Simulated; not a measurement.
# What PBE and CCSD(T) cost for GaSiH3O4Cl2

GaSiH3O4Cl2 has 11 atoms, and is taken here as neutral and with spin multiplicity 1. A run at the CCSD(T)/def2-TZVPP level finished in 5.2 s, on one NVIDIA H100 GPU and 2 threads of an AMD EPYC 7R13 (Zen 3).

Neighbour distances include: Ga–Cl 2.14 Å, Ga–Si 2.68 Å, Ga–O 1.85 to 2.09 Å, Si–O 1.62 to 1.73 Å. Single points, computed with an electronic-structure code. Settings: def2-TZVPP.

| Method | Energy (hartree) | Dipole (D) | Wall time | Hardware | Notes |
| --- | --- | --- | --- | --- | --- |
| LDA | −3428.72780 | 4.26 | 1.0 s | 8 threads, AMD EPYC 9R45 (Zen 5) | also forces |
| PBE-D4 | −3436.88497 | 4.24 | 1.4 s | 8 threads, AMD EPYC 9R45 (Zen 5) | also forces |
| B97M-V | −3437.23753 | 4.29 | 3.9 s | 8 threads, AMD EPYC 9R45 (Zen 5) | also forces |
| r²SCAN-D4 | −3437.78194 | 4.33 | 2.3 s | 8 threads, AMD EPYC 9R45 (Zen 5) | also forces |
| B3LYP-D4 | −3438.12187 | 4.26 | 3.1 s | 8 threads, AMD EPYC 9R45 (Zen 5) | also forces |
| PBE0-D4 | −3437.02532 | 4.29 | 3.0 s | 8 threads, AMD EPYC 9R45 (Zen 5) | also forces |
| ωB97M-V | −3437.77520 | 4.28 | 6.0 s | 8 threads, AMD EPYC 9R45 (Zen 5) | also forces |
| B2PLYP | −3437.08703 | – | 3.3 s | 8 threads, AMD EPYC 9R45 (Zen 5) |  |
| MP2 | −3434.61585 | – | 2.6 s | 8 threads, AMD EPYC 9R45 (Zen 5) |  |
| CCSD(T) | −3434.53913 | – | 5.2 s | 1 × NVIDIA H100 + 2 threads, AMD EPYC 7R13 (Zen 3) |  |
| CCSD(T) | −3434.71031 | – | 4.9 min | 8 threads, AMD EPYC 9R45 (Zen 5) |  |

At the same numerical settings on the same kind of machine, r²SCAN-D4 took about 1.7 times as long as PBE-D4, and ωB97M-V about 4.4 times. No ratio to PBE-D4 is drawn for some of the others, since the runs differ in hardware or settings.

The CCSD(T) (CPU) run was launched with `dft run input.yaml --threads 8 --pin off --max-ram 18432MiB --backend cpu --events-out ev --progress --plain --runs-dir out`.

Each time is the wall time of a single run on a shared host, where other jobs can slow it. Other jobs may have used the GPU too. The program was a development build of December 2026, and later builds may differ in speed. Unless noted, its times include a search for a lower state from other starts. The results hold for the settings shown, and need not be converged.
